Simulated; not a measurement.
# Timings for Mo18S36O: PBE, HSE06 and more

The system is a supercell of composition Mo18S36O with a charge of −1 per cell. A run at the HSE06 level (55 atoms, 1×1×1 shifted k mesh) finished in 60 s, on one NVIDIA H100 GPU and 2 threads of an AMD EPYC 7R13 (Zen 3), building on an earlier run.

Cell: 55 atoms, edges of 9.367, 9.367 and 12.083 Å, angles of 90°, 90° and 120°, 16.69 Å³ per atom. Single points with forces, computed with an electronic-structure code. Settings: a 1×1×1 shifted k mesh; spin-polarised; total moment held. Each one ran with one NVIDIA H100 GPU and 2 threads of an AMD EPYC 7R13 (Zen 3).

| Method | Basis | Gap (eV) | Largest force (eV/Å) | Net moment (μB) | Wall time | Notes |
| --- | --- | --- | --- | --- | --- | --- |
| PBE | PAW (an earlier set), 550 eV | 0.05 | 0.008 | 1.00 | 2.9 s |  |
| r²SCAN | PAW (an earlier set), 500 eV | 0.08 | 0.789 | 1.00 | 12 s |  |
| HSE06 | PAW (an earlier set), 420 eV | 0.36 | 1.193 | 1.00 | 60 s | started from an earlier run; also populations, field gradients and analysis of states |

No ratio to PBE is drawn for r²SCAN or HSE06, since the runs differ in settings. At one k point in this cell, the results of HSE06 may be off.

Times are wall-clock times, each measured once on a shared host, where other jobs can slow it. Other jobs may have used the GPU too. The times of the program are those of a development build of December 2026. With spin, its times can include a search for a lower state. Gaps lie between the cell's highest filled and lowest empty level on the k mesh. The 1×1×1 mesh is coarse, and a denser one would cost more. The results hold for the settings shown, and need not be converged.
